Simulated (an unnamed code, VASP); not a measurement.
# Na16HF16 at 2 levels of theory: results, times and hardware

The system is a supercell of composition Na16HF16 with a charge of +1 per cell. A run at the HSE06 level (33 atoms, 1×1×1 k mesh) finished in 3.4 min in VASP, on one NVIDIA H100 GPU and 1 MPI rank on an AMD EPYC 7R13 (Zen 3).

Cell: 33 atoms, edges of 8.037 Å, angles of 109.5°, 12.11 Å³ per atom. Single point with forces and stress, run with VASP 6.6.1. Settings: plane waves to 520 eV with PAW (F, H, Na_pv); a 1×1×1 k mesh; no spin polarisation. HSE06 (PRECFOCK = Fast) took 3.4 min on one NVIDIA H100 GPU and 1 MPI rank on an AMD EPYC 7R13 (Zen 3). Result: largest force 0.127 eV/Å.

The time of HSE06 includes a first step with PBE, which took 38 s.

Another structure of this composition, at the start: 33 atoms, edges of 8.141 Å, angles of 109.5°, 12.58 Å³ per atom. Relaxation of the atoms, computed with the unnamed code. Settings: plane waves to 420 eV with PAW; a 2×2×2 shifted k mesh; no spin polarisation; PBE on 4 threads of an Arm Neoverse V1. Result: gap 6.44 eV.

Each step of the HSE06 run was launched with `mpirun -np 1 vasp_gam > vasp.out`.

Each time is the wall time of a single run on a shared host, where other jobs can slow it. Other jobs may have used the GPU too. The unnamed code was a development build of December 2026. Gaps lie between the cell's highest filled and lowest empty level on the k mesh. The 1×1×1 mesh is coarse, and a denser one would cost more. The results hold for the settings shown, and need not be converged.
